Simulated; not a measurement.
# What r²SCAN and CCSD(T) cost for C3H7FSi2

C3H7FSi2 (SMILES F[SiH]1C=CC[SiH2]1) has 13 atoms, and is taken here as neutral and with spin multiplicity 1. A run at the CCSD(T)/def2-SVP level (127 basis functions) needed 19 s, on 2 threads of an Intel Xeon at 2.7 GHz. Every run below took under a minute.

Neighbour distances include: Si–Si 2.35 Å, Si–F 1.64 Å, Si–C 1.87 to 1.92 Å, C–C 1.35 to 1.52 Å. Single points, run with an electronic-structure code. Hardware for each run: 2 threads of an Intel Xeon at 2.7 GHz.

| Method | Basis | Energy (hartree) | Correlation energy (hartree) | Wall time | Notes |
| --- | --- | --- | --- | --- | --- |
| MP2 | def2-TZVPP (306 functions) | −796.11570 | −0.97301 | 14 s | 14 frozen orbitals |
| CCSD(T) | def2-SVP (127 functions) | −795.53745 | −0.86108 | 19 s | 14 frozen orbitals |

No cost ratio is given, since the runs differ in settings.

Another geometry was used too. Neighbour distances include: Si–Si 2.30 Å, Si–F 1.62 Å, Si–C 1.88 to 1.92 Å, C–C 1.33 to 1.50 Å. Single point, run with an electronic-structure code. Settings: def2-SVP (127 functions); no search from other starts. r²SCAN-D4 took 3.6 s on 2 threads of an Intel Xeon at 2.7 GHz. Result: energy −796.88239 hartree.

The CCSD(T)/def2-SVP run was launched with `dft run input.yaml --threads 2 --pin off --max-ram 4350MiB --events-out events.jsonl --progress --plain --runs-dir runs`.

Times are wall-clock times, each measured once on a host shared with other jobs, which makes it rough. The program was a development build of December 2026, and later builds may differ in speed. Unless noted, its times include a search for a lower state from other starts. Results belong to these settings; their convergence is not shown here.
